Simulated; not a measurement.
# What HF and r²SCAN cost for C3H10OSn

C3H10OSn has 15 atoms, and is taken here as neutral and with spin multiplicity 1. A run at the r²SCAN-D4/def2-SVP level (132 basis functions) needed 2.6 s, on 2 threads of an Intel Xeon at 2.7 GHz. Every run below took under ten seconds.

Neighbour distances include: Sn–O 2.53 Å, C–O 1.43 Å, C–C 1.52 to 1.53 Å, Sn–H 1.82 to 1.83 Å. Single points, computed with an electronic-structure code. Each run used 2 threads of an Intel Xeon at 2.7 GHz.
- r²SCAN-D4 (def2-SVP, 132 functions; no search from other starts; core potential): 2.6 s; energy −409.64845 hartree
- HF (STO-3G, 57 functions): 0.85 s; energy −6155.11581 hartree

No cost ratio is given, since the runs differ in settings.

The r²SCAN-D4/def2-SVP run was launched with `dft run input.yaml --threads 2 --pin off --max-ram 4350MiB --events-out events.jsonl --progress --plain --runs-dir runs`.

Each time is the wall time of a single run on a host shared with other jobs, which makes it rough. The program was a development build of December 2026, and later builds may differ in speed. Unless noted, its times include a search for a lower state from other starts. Results belong to these settings; their convergence is not shown here.
